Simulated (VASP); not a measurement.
# The cost of calculations on TlF

The system is a sheet of composition TlF. A run at the HSE06 level (2 atoms, 6×6×1 k mesh) needed 22 min in VASP, with 1 MPI rank on an Intel Xeon Platinum 8375C (Ice Lake).

Cell: 2 atoms, edges of 3.790, 3.790 and 25.294 Å, angles of 90°. Single points with forces and stress, run with VASP 6.6.1. Settings: a 6×6×1 k mesh; no spin polarisation. Hardware for each run: 1 MPI rank on an Intel Xeon Platinum 8375C (Ice Lake).

| Method | Basis | Gap (eV) | Largest force (eV/Å) | Wall time |
| --- | --- | --- | --- | --- |
| PBE | PAW (F, Tl_d), 520 eV | 2.84 | 0.002 | 2.0 min |
| r²SCAN | PAW (F, Tl_d), 580 eV | 3.27 | 0.006 | 14 min |
| HSE06 | PAW (F, Tl_d), 520 eV | 3.79 | 0.015 | 22 min |

No ratio to PBE is drawn for r²SCAN or HSE06, since the runs differ in settings. The gap is 0.95 eV wider with HSE06 than with PBE. The times of r²SCAN and HSE06 include a first step with PBE, which took 3.2 min and 71 s.

Each step of the HSE06 run was launched with `mpirun -np 1 vasp_std > vasp.out`.

Times are wall-clock times, each measured once on a host shared with other jobs, which makes it rough. Gaps are read on the k mesh, which can miss the band edges. The results hold for the settings shown, and need not be converged.
